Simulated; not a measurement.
# RbNaLi6Si2O8 at 2 levels of theory: results, times and hardware

The system is a periodic cell of composition RbNaLi6Si2O8. A run at the r²SCAN level (36 atoms, 4×4×3 k mesh) needed 3.6 min, on 1 thread of an Arm Neoverse V1.

Cell: 36 atoms, space group C2/m, edges of 8.551, 8.551 and 7.887 Å, angles of 90.5°, 90.5° and 43.7°, 11.06 Å³ per atom. Single points with forces, stress, populations and field gradients, run with an electronic-structure code. Settings: a 4×4×3 k mesh; no spin polarisation. Each run used 1 thread of an Arm Neoverse V1.
- PBE (plane waves to 420 eV with PAW): 2.0 min; gap 4.69 eV, pressure −0.2 GPa, largest force 0.051 eV/Å
- r²SCAN (plane waves to 500 eV with PAW): 3.6 min; gap 5.37 eV, pressure −3.9 GPa, largest force 0.475 eV/Å

No cost ratio is given, since the runs differ in settings.

The r²SCAN run was launched with `dft run input.yaml --threads 1 --pin off --max-ram 2560MiB --backend cpu --events-out ev --progress --plain --runs-dir out`.

Each time is the wall time of a single run on a shared host, where other jobs can slow it. The program was a development build of December 2026, and later builds may differ in speed. Gaps are read on the k mesh, which can miss the band edges. The results hold for the settings shown, and need not be converged.
